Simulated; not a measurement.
# How long does RPA@PBE take for Al2P?

Al2P has 3 atoms, and is taken here as neutral and with spin multiplicity 6, which need not be its ground state. A run at the RPA@PBE/cc-pVTZ level (102 basis functions) finished in 7.0 s, on one NVIDIA H100 GPU and 2 threads of an AMD EPYC 7R13 (Zen 3). Every run below took under ten seconds.

Neighbour distances: Al–P 2.26 Å, Al–Al 2.67 Å. Single points, computed with an electronic-structure code. Settings: cc-pVTZ (102 functions); unrestricted.

| Method | Energy (hartree) | Correlation energy (hartree) | Wall time | Hardware | Notes |
| --- | --- | --- | --- | --- | --- |
| BLYP | −826.07524 | – | 5.5 s | 1 × NVIDIA H100 + 2 threads, AMD EPYC 7R13 (Zen 3) |  |
| PBE | −825.65535 | – | 5.5 s | 1 × NVIDIA H100 + 2 threads, AMD EPYC 7R13 (Zen 3) |  |
| r²SCAN | −826.00733 | – | 5.5 s | 1 × NVIDIA H100 + 2 threads, AMD EPYC 7R13 (Zen 3) |  |
| HF | −824.48905 | – | 8.5 s | 1 thread, AMD EPYC 7R13 (Zen 3) |  |
| B3LYP | −826.12171 | – | 5.5 s | 1 × NVIDIA H100 + 2 threads, AMD EPYC 7R13 (Zen 3) |  |
| PBE0 | −825.72760 | – | 6.0 s | 1 × NVIDIA H100 + 2 threads, AMD EPYC 7R13 (Zen 3) |  |
| ωB97M-V | −826.00981 | – | 4.4 s | 1 × NVIDIA H100 + 2 threads, AMD EPYC 7R13 (Zen 3) |  |
| B2PLYP | −825.71179 | – | 2.8 s | 1 × NVIDIA H100 + 2 threads, AMD EPYC 7R13 (Zen 3) | 15 frozen orbitals |
| RPA@PBE | −824.88303 | −0.42489 | 7.0 s | 1 × NVIDIA H100 + 2 threads, AMD EPYC 7R13 (Zen 3) | 15 frozen orbitals |

No ratio to PBE is drawn for the higher levels, because of searches for a lower state.

The RPA@PBE run was launched with `dft run in.yaml --threads 2 --pin off --events-out ev --progress --plain --max-ram 24576MiB --backend cuda --devices 0, --max-vram 18GiB`.

Each time is the wall time of a single run on a shared host, where other jobs can slow it. Other jobs may have used the GPU too. The times of the program are those of a development build of December 2026. Unless noted, its times include a search for a lower state from other starts. Results belong to these settings; their convergence is not shown here.
